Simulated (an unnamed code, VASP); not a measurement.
What HSE06 cost for Al7Ge14As7

The system is an interface cell of composition Al7Ge14As7. A run at the HSE06 level (28 atoms, 4×3×1 k mesh) took 23 s in the unnamed code, on one NVIDIA GB200 GPU and 8 threads of an Arm Neoverse V2.

Cell: 28 atoms, edges of 4.012, 5.674 and 28.137 Å, angles of 90°. Single point with forces, populations and analysis of states, computed with the unnamed code. Settings: plane waves to 420 eV with PAW; a 4×3×1 k mesh; no spin polarisation. HSE06 took 23 s on one NVIDIA GB200 GPU and 8 threads of an Arm Neoverse V2. Result: gap 1.08 eV, largest force 0.047 eV/Å.

The cell is the same as above. Single point with forces, stress and fields on a grid, run with VASP 6.6.1. Settings: plane waves to 410 eV with PAW (Al, As, Ge_d); a 6×4×1 k mesh; no spin polarisation. PBEsol result: gap 0.30 eV, largest force 0.021 eV/Å.

The HSE06 run was launched with:
    dft run in.yaml --threads 8 --pin off --max-ram 118750MiB --runs-dir r --events-out ev --progress --plain --backend cuda --devices 0, --max-vram 170GiB

Each time is the wall time of a single run on a host shared with other jobs, which makes it rough. Other jobs may have used the GPU too. The times of the unnamed code are those of a development build of December 2026. Gaps lie between the cell's highest filled and lowest empty level on the k mesh. The results hold for the settings shown, and need not be converged.
